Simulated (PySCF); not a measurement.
# NaSi2H6S at 2 levels of theory: results, times and hardware

NaSi2H6S has 10 atoms, and is taken here with a charge of +1 and with spin multiplicity 1. A run at the ωB97X-D3(BJ)/def2-TZVP level (179 basis functions) finished in 7.0 s in PySCF, on 1 thread of an Arm Neoverse V1. Every run below took under ten seconds.

Neighbour distances: Si–S 2.19 Å, Na–S 2.68 Å, Si–H 1.48 to 1.49 Å. Single points, run with PySCF 2.14.0 (with in-house routines). Settings: density fitting. Each one ran with 1 thread of an Arm Neoverse V1.

| Method | Basis | Energy (hartree) | HOMO–LUMO gap (eV) | Wall time |
| --- | --- | --- | --- | --- |
| r²SCAN-D3(BJ) | 6-31G (64 functions) | −1142.66568 | 5.25 | 6.6 s |
| ωB97X-D3(BJ) | def2-TZVP (179 functions) | −1143.06435 | 9.93 | 7.0 s |

No ratio is drawn from the two times, since the runs differ in settings.

Each time is the wall time of a single run on a shared host, where other jobs can slow it. Results belong to these settings; their convergence is not shown here.
